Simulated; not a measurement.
# The cost of calculations on Hf31HO64

The system is a supercell of composition Hf31HO64 with a charge of −2 per cell. A run at the HSE06 level (96 atoms, 1×1×1 shifted k mesh) took 99 s, on one NVIDIA GB200 GPU and 8 threads of an Arm Neoverse V2.

Cell: 96 atoms, edges of 10.323, 10.425 and 10.705 Å, angles of 90°, 99.7° and 90°, 11.83 Å³ per atom. Single points with forces, run with an electronic-structure code. Settings: a 1×1×1 k mesh; spin-polarised; total moment held. Each run used one NVIDIA H100 GPU and 4 threads of an AMD EPYC 7R13 (Zen 3).

| Method | Basis | Gap (eV) | Largest force (eV/Å) | Net moment (μB) | Wall time | Notes |
| --- | --- | --- | --- | --- | --- | --- |
| PBE | PAW (an earlier set), 420 eV | 0.22 | 0.023 | 1.00 | 9.4 s | started from an earlier run |
| r²SCAN | PAW (an earlier set), 500 eV | 0.56 | 0.576 | 1.00 | 16 s |  |

No ratio is drawn from the two times, since the runs differ in settings.

Another structure of this composition: 96 atoms, edges of 10.457, 10.035 and 10.083 Å, angles of 90°, 11.02 Å³ per atom. Single point with forces, populations and analysis of states, run with an electronic-structure code. Settings: plane waves to 420 eV with PAW; a 1×1×1 shifted k mesh; spin-polarised; symmetry off. HSE06 took 99 s on one NVIDIA GB200 GPU and 8 threads of an Arm Neoverse V2. Result: gap 1.98 eV, largest force 0.751 eV/Å, net moment 1.00 μB.

The forces show that the atoms are well away from equilibrium.

The HSE06 run was launched with `dft run in.yaml --threads 8 --pin off --max-ram 118750MiB --runs-dir r --events-out ev --progress --plain --backend cuda --devices 0, --max-vram 170GiB`.

Each time is the wall time of a single run on a host shared with other jobs, which makes it rough. Other jobs may have used the GPU too. The times of the program are those of a development build of December 2026. With spin, its times can include a search for a lower state. Gaps lie between the cell's highest filled and lowest empty level on the k mesh. The results hold for the settings shown, and need not be converged.
